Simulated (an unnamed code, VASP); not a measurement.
# Timings for BaGe: PBE, HSE06 and more

The system is a crystal of composition BaGe. A run at the HSE06 level (4 atoms, 3×3×3 k mesh) took 40 min in VASP, with 1 MPI rank on an Intel Xeon.

Cell: 4 atoms, space group Cmcm, edges of 6.484, 6.484 and 4.299 Å, angles of 90°, 90° and 134.1°, 32.45 Å³ per atom. Single points with forces and stress, run with VASP 6.6.1.

| Method | Basis | k mesh | Gap (eV) | Pressure (GPa) | Largest force (eV/Å) | Wall time | Hardware | Notes |
| --- | --- | --- | --- | --- | --- | --- | --- | --- |
| PBE | PAW (Ba_sv, Ge_d), 520 eV | 4×4×4 | none | 1.4 | 0.127 | 3.9 min | 1 MPI rank, AMD EPYC 9R14 (Zen 4) | no spin polarisation; also fields on a grid |
| r²SCAN+SOC | PAW (Ba_sv, Ge_d), 550 eV | 4×4×5 | – | 1.1 | 0.113 | 32 min | 1 MPI rank, Intel Xeon | noncollinear spin; also populations |
| HSE06 | PAW (Ba_sv, Ge_d), 410 eV | 3×3×3 | 0.63 | 0.7 | 0.209 | 40 min | 1 MPI rank, Intel Xeon | no spin polarisation; also fields on a grid |

No ratio to PBE is drawn for r²SCAN+SOC or HSE06, since the runs differ in hardware and settings. The times of r²SCAN+SOC and HSE06 include a first step with PBE, which took 6.4 min and 24 s.

The starting cell is the same as above. Relaxations of the atoms, computed with the unnamed code. Settings: a 10×10×10 k mesh; no spin polarisation.

| Method | Basis | Gap (eV) |
| --- | --- | --- |
| PBEsol | PAW, 420 eV | none |
| r²SCAN | PAW, 500 eV | none |

Each step of the HSE06 run was launched with `mpirun -np 1 vasp_std > vasp.out`.

Each time is the wall time of a single run on a host shared with other jobs, which makes it rough. Gaps are read on the k mesh, which can miss the band edges. Results belong to these settings; their convergence is not shown here.
